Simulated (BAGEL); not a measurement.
What HF and B3LYP cost for C3H3O2

C3H3O2 has 8 atoms, and is taken here with a charge of +1 and with spin multiplicity 1. A run at the B3LYP/6-31G* level (76 basis functions) finished in 7.8 s in BAGEL, on 1 thread of an Arm Neoverse V2. Every run below took under ten seconds.

Neighbour distances: C–O 1.20 to 1.44 Å, C–C 1.45 to 1.48 Å, C–H 1.07 to 1.10 Å. Single points, run with BAGEL 1.2.2. Settings: 6-31G* (76 functions); density fitting with qzvpp-jkfit. Each run used 1 thread of an Arm Neoverse V2.

Method  Energy (hartree)  HOMO–LUMO gap (eV)  Wall time
HF      −264.64585        10.76               1.3 s
B3LYP   −266.11535        2.45                7.8 s
PBE0    −265.82272        2.93                7.8 s

No ratio to HF is drawn for B3LYP or PBE0, because of a very short run.

The B3LYP run was launched with:
    BAGEL_NUM_THREADS=1 BAGEL dft.json > dft.out

Each time is the wall time of a single run on a host shared with other jobs, which makes it rough. The results hold for the settings shown, and need not be converged.
